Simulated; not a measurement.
# AgI: results and run times by method

The system is a crystal of composition AgI. A run at the r²SCAN level (8 atoms, 4×4×6 k mesh) finished in 62 s, on 4 threads of an Arm Neoverse V2, building on an earlier run.

Cell: 8 atoms, space group P4_12_12, edges of 7.999, 7.999 and 4.444 Å, angles of 90°, 35.54 Å³ per atom. Single points, computed with an electronic-structure code. Settings: no spin polarisation. Each run used 4 threads of an Arm Neoverse V2.

| Method | Basis | k mesh | Gap (eV) | Pressure (GPa) | Largest force (eV/Å) | Wall time | Notes |
| --- | --- | --- | --- | --- | --- | --- | --- |
| PBE | PAW, 420 eV | 2×2×4 | 1.13 | 0.0 | 0.020 | 3.2 s | also forces and stress |
| PBEsol | PAW, 420 eV | 4×4×6 | 0.95 | −2.4 | 0.037 | 2.1 min | also forces, stress, bands on a path, DOS, Bader charges, populations and fields on a grid |
| r²SCAN | PAW, 500 eV | 4×4×6 | 1.59 | – | – | 62 s | started from an earlier run; also analysis of states |

No ratio to PBE is drawn for r²SCAN, since the runs differ in settings.

The r²SCAN run was launched with `dft run input.yaml --threads 4 --pin off --max-ram 8192MiB --backend cpu --events-out ev --progress --plain --runs-dir out`.

Times are wall-clock times, each measured once on a shared host, where other jobs can slow it. The program was a development build of December 2026, and later builds may differ in speed. Gaps are read on the k mesh, which can miss the band edges. Results belong to these settings; their convergence is not shown here.
